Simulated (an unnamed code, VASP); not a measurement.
# Timings for Ge2H2: PBE, HSE06 and more

The system is a slab of composition Ge2H2. A run at the HSE06 level (4 atoms, 6×6×1 k mesh) finished in 21 s in the unnamed code, on one NVIDIA H100 GPU and 2 threads of an AMD EPYC 7R13 (Zen 3).

Cell: 4 atoms, edges of 4.012, 4.012 and 31.372 Å, angles of 90°, 90° and 120°. Single points with forces and stress, computed with the unnamed code. Settings: no spin polarisation.

| Method | Basis | k mesh | Gap (eV) | Largest force (eV/Å) | Wall time | Hardware | Notes |
| --- | --- | --- | --- | --- | --- | --- | --- |
| PBE | PAW, 420 eV | 12×12×1 | 1.22 | 0.249 | 4.9 s | 2 threads, AMD EPYC 7R13 (Zen 3) | also bands on a path |
| r²SCAN | PAW, 500 eV | 6×6×1 | 1.55 | 0.000 | 4.9 s | 4 threads, Arm Neoverse V1 |  |
| HF | PAW, 420 eV | 6×6×1 | 7.28 | 0.242 | 56 s | 1 × NVIDIA H100 + 2 threads, AMD EPYC 7R13 (Zen 3) | also bands on a path |
| HSE06 | PAW, 420 eV | 6×6×1 | 1.97 | 0.065 | 21 s | 1 × NVIDIA H100 + 2 threads, AMD EPYC 7R13 (Zen 3) | also bands on a path |
| PBE0 | PAW, 420 eV | 6×6×1 | 2.60 | 0.059 | 70 s | 1 × NVIDIA H100 + 2 threads, AMD EPYC 7R13 (Zen 3) | also bands on a path and fields on a grid |

No ratio to PBE is drawn for r²SCAN, HSE06 or PBE0, since the runs differ in hardware and settings.

The cell is the same as above. Single points with forces and stress, run with VASP 6.6.1. Settings: a 6×6×1 k mesh; no spin polarisation. Hardware for each run: 1 MPI rank on an Intel Xeon.

| Method | Basis | Gap (eV) | Largest force (eV/Å) | Notes |
| --- | --- | --- | --- | --- |
| PBE | PAW (Ge_d, H), 410 eV | 1.23 | 0.223 |  |
| r²SCAN | PAW (Ge_d, H), 450 eV | 1.52 | 0.032 |  |
| HSE06 | PAW (Ge_d, H), 410 eV | 1.99 | 0.036 | also fields on a grid |

From PBE to HSE06 the gap goes from 1.23 to 1.99 eV.

The starting cell is the same as above. Relaxation of the atoms and part of the cell, computed with the unnamed code. Settings: plane waves to 420 eV with PAW; a 6×6×1 k mesh; no spin polarisation. HSE06 took 2.7 min on one NVIDIA H100 GPU and 2 threads of an AMD EPYC 7R13 (Zen 3). Result: gap 1.92 eV.

Another structure of this composition, at the start: 4 atoms, edges of 4.069, 4.069 and 31.372 Å, angles of 90°, 90° and 120°. Relaxations of the atoms and part of the cell, computed with the unnamed code. Settings: a 6×6×1 k mesh; no spin polarisation. Each one ran with one NVIDIA H100 GPU and 2 threads of an AMD EPYC 7R13 (Zen 3).

| Method | Basis | Gap (eV) | Wall time | Notes |
| --- | --- | --- | --- | --- |
| PBEsol | PAW, 420 eV | 1.19 | 23 s | also fields on a grid |
| r²SCAN | PAW, 500 eV | 1.55 | 39 s |  |

No ratio is drawn from the two times, since the runs differ in settings.

Each step of the HSE06 (VASP) run was launched with `mpirun -np 1 vasp_std > vasp.out`.

Each time is the wall time of a single run on a host shared with other jobs, which makes it rough. Other jobs may have used the GPU too. The unnamed code was a development build of December 2026, and later builds may differ in speed. Gaps lie between the cell's highest filled and lowest empty level on the k mesh. Results belong to these settings; their convergence is not shown here.
